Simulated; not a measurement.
What PBE and CCSD(T) cost for Li3H3

Li3H3 has 6 atoms, and is taken here as neutral and with spin multiplicity 3, which need not be its ground state. A run at the CCSD(T)/def2-TZVPP level (99 basis functions) needed 5.5 s, on 4 threads of an Arm Neoverse N1, building on an earlier run. Every run below took under ten seconds.

Neighbour distances: Li–Li 2.86 to 3.00 Å, Li–H 1.71 to 1.96 Å, H–H 0.76 Å. Single points, run with an electronic-structure code. Settings: unrestricted; no search from other starts. Each one ran with 4 threads of an Arm Neoverse N1.

Method      Basis                      Energy (hartree)  Correlation energy (hartree)  Wall time  Notes
PBE-D4      def2-TZVP (60 functions)   −24.20388         –                             0.75 s     started from an earlier run
B97M-V      def2-TZVP (60 functions)   −24.34865         –                             3.4 s      started from an earlier run
r²SCAN-D4   def2-TZVP (60 functions)   −24.26392         –                             1.7 s      started from an earlier run
HF          6-31G (33 functions)       −24.01575         –                             0.15 s
HSE06-D4    def2-TZVP (60 functions)   −24.21627         –                             0.95 s     started from an earlier run
r²SCAN0-D4  def2-TZVP (60 functions)   −24.26142         –                             1.7 s      started from an earlier run
ωB97M-V     def2-TZVP (60 functions)   −24.21056         –                             3.2 s      started from an earlier run
MP2         def2-TZVP (60 functions)   −24.17886         −0.14592                      0.20 s     no frozen orbitals; started from an earlier run
RPA@PBE     def2-TZVP (60 functions)   −24.36766         −0.34773                      0.95 s     no frozen orbitals; started from an earlier run
CCSD(T)     def2-TZVPP (99 functions)  −24.22915         −0.19082                      5.5 s      no frozen orbitals; started from an earlier run

No ratio to PBE-D4/def2-TZVP is drawn for the higher levels, because of different settings or a start from an earlier run.

The CCSD(T)/def2-TZVPP run was launched with:
    dft run in.yaml --threads 4 --pin off --events-out ev --progress --plain --max-ram 3916MiB

Each time is the wall time of a single run on a shared host, where other jobs can slow it. The times of the program are those of a development build of December 2026. The results hold for the settings shown, and need not be converged.
